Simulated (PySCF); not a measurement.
# C2H8F2N2Si: results and run times by method

C2H8F2N2Si (SMILES N[SiH2]NCC(F)F) has 15 atoms, and is taken here as neutral and with spin multiplicity 1. An NMR calculation at the PBE0/pcSseg-1 level (166 basis functions) took 44 s in PySCF, on 1 thread of an Intel Xeon at 2.7 GHz. Every run below took under a minute.

Neighbour distances include: Si–N 1.72 to 1.73 Å, C–F 1.35 to 1.36 Å, C–N 1.43 Å, C–C 1.53 Å. NMR calculations with field gradients, computed with PySCF 2.14.0 (with in-house routines). Settings: density fitting. Each one ran with 1 thread of an Intel Xeon at 2.7 GHz.

| Method | Basis | Mean C shielding (ppm) | Mean H shielding (ppm) | HOMO–LUMO gap (eV) | Wall time | Notes |
| --- | --- | --- | --- | --- | --- | --- |
| B97-2 | 6-31G* (118 functions) | 113.6 | 29.65 | 7.84 | 30 s | continuum solvent, chloroform |
| PBE0 | pcSseg-1 (166 functions) | 98.6 | 28.85 | 8.06 | 44 s |  |

No cost ratio is given, since the runs differ in settings.

Times are wall-clock times, each measured once on a shared host, where other jobs can slow it. The results hold for the settings shown, and need not be converged.
